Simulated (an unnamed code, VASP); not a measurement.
KLuO2: results and run times by method

The system is a crystal of composition KLuO2. A relaxation of cell and atoms at the r²SCAN+rVV10 level (8 atoms, 6×6×6 k mesh) finished in 83 s in the unnamed code, on 4 threads of an Arm Neoverse V1.

Starting cell: 8 atoms, space group I-42d, edges of 6.126 Å, angles of 122.9°, 122.9° and 85°, 19.34 Å³ per atom. Relaxation of cell and atoms, run with the unnamed code. Settings: plane waves to 500 eV with PAW; a 6×6×6 k mesh; no spin polarisation. r²SCAN+rVV10 took 83 s on 4 threads of an Arm Neoverse V1. Result: relaxed volume 19.06 Å³/atom, gap 3.41 eV.

Another cell: 8 atoms, space group I-42d, edges of 6.122 Å, angles of 122.8°, 122.8° and 85.1°, 19.33 Å³ per atom. Single point with forces, stress, populations and fields on a grid, run with VASP 6.6.1. Settings: plane waves to 520 eV with PAW (K_sv, Lu, O); a 6×6×6 k mesh; noncollinear spin; PBE+SOC. Result: pressure 3.9 GPa, largest force 0.266 eV/Å.

A busy host probably lengthened the run of PBE+SOC.

The r²SCAN+rVV10 run was launched with:
    dft run input.yaml --threads 4 --pin off --max-ram 4608MiB --backend cpu --events-out ev --progress --plain --runs-dir out

Times are wall-clock times, each measured once on a host shared with other jobs, which makes it rough. The unnamed code was a development build of December 2026, and later builds may differ in speed. Gaps are read on the k mesh, which can miss the band edges. Results belong to these settings; their convergence is not shown here.
